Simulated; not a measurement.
How long does PBE0 take for Ti2H4O6?

Ti2H4O6 has 12 atoms, and is taken here with a charge of −1 and with spin multiplicity 2. A run at the PBE0-D4/def2-SVP level (166 basis functions) needed 17 s, on 4 threads of an Arm Neoverse V2. Every run below took under a minute.

Neighbour distances include: Ti–Ti 2.73 Å, Ti–O 1.62 to 2.13 Å, O–O 1.48 Å, Ti–H 2.12 to 2.15 Å. Single points, computed with an electronic-structure code. Settings: def2-SVP (166 functions); unrestricted; no search from other starts. Each one ran with 4 threads of an Arm Neoverse V2.

Method      Energy (hartree)  Wall time  Notes
PBE-D4      −2151.53175       6.5 s      started from an earlier run
PBE0-D4     −2151.50339       17 s
r²SCAN0-D4  −2151.97295       22 s       started from an earlier run

No ratio to PBE-D4 is drawn for PBE0-D4 or r²SCAN0-D4, because of different settings or a start from an earlier run. The highest filled level lies above zero in at least one run, where the extra charge is then held only by the finite basis.

The PBE0-D4 run was launched with:
    dft run in.yaml --threads 4 --pin off --events-out ev --progress --plain --max-ram 4787MiB

Times are wall-clock times, each measured once on a shared host, where other jobs can slow it. The times of the program are those of a development build of December 2026. The results hold for the settings shown, and need not be converged.
